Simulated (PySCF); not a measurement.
Timings for C2H4Cl2O2Si: BP86, B3LYP and more

C2H4Cl2O2Si (SMILES O=CO[SiH](Cl)CCl) has 11 atoms, and is taken here as neutral and with spin multiplicity 1. An NMR calculation at the B3LYP/pcSseg-1 level (160 basis functions) finished in 16 s in PySCF, on 1 thread of an Arm Neoverse V1. Every run below took under a minute.

Neighbour distances include: Si–Cl 2.05 Å, C–Cl 1.79 Å, Si–O 1.71 Å, Si–C 1.87 Å. NMR calculations, computed with PySCF 2.14.0 (with in-house routines). Settings: pcSseg-1 (160 functions); density fitting. Each run used 1 thread of an Arm Neoverse V1.

Method  Mean C shielding (ppm)  Mean H shielding (ppm)  HOMO–LUMO gap (eV)  Wall time
BP86    80.7                    26.17                   5.40                23 s
KT3     88.8                    26.34                   5.61                24 s
B3LYP   78.6                    26.44                   7.38                16 s
B97-2   85.4                    26.44                   7.60                17 s
PBE0    84.5                    26.30                   7.92                16 s

At the same numerical settings on the same kind of machine, PBE0 took about 0.70 times as long as BP86. A ratio under one can come from fewer iterations or a quieter host.

Times are wall-clock times, each measured once on a shared host, where other jobs can slow it. Results belong to these settings; their convergence is not shown here.
